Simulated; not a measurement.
# C2H2BS: results and run times by method

C2H2BS has 6 atoms, and is taken here as neutral and with spin multiplicity 2. A run at the CCSD(T)/def2-TZVPP level (163 basis functions) took 1.9 min, on 2 threads of an Arm Neoverse V2. Every run below took under five minutes.

Neighbour distances: C–S 1.58 to 1.80 Å, B–C 1.39 Å, C–H 1.08 to 1.09 Å. Single points, computed with an electronic-structure code. Settings: def2-TZVPP (163 functions); unrestricted. Each one ran with 2 threads of an Arm Neoverse V2.

| Method | Energy (hartree) | Correlation energy (hartree) | Wall time | Notes |
| --- | --- | --- | --- | --- |
| PBE-D4 | −499.95531 | – | 4.8 s |  |
| r²SCAN-D4 | −500.17045 | – | 12 s |  |
| B3LYP-D4 | −500.28516 | – | 7.0 s |  |
| PBE0-D4 | −499.98388 | – | 7.5 s |  |
| ωB97M-V | −500.18081 | – | 20 s |  |
| CCSD(T) | −499.53207 | −0.60637 | 1.9 min | 8 frozen orbitals |

No ratio to PBE-D4 is drawn for the higher levels, because of different settings or searches for a lower state. ⟨S²⟩ of the unrestricted determinant reaches 1.05, against 0.75 for a pure spin state. The T1 diagnostic reaches 0.056, so coupled cluster is less dependable here than usual.

The CCSD(T) run was launched with `dft run in.yaml --threads 2 --pin off --events-out ev --progress --plain --max-ram 4352MiB`.

Times are wall-clock times, each measured once on a host shared with other jobs, which makes it rough. The times of the program are those of a development build of December 2026. Unless noted, its times include a search for a lower state from other starts. Results belong to these settings; their convergence is not shown here.
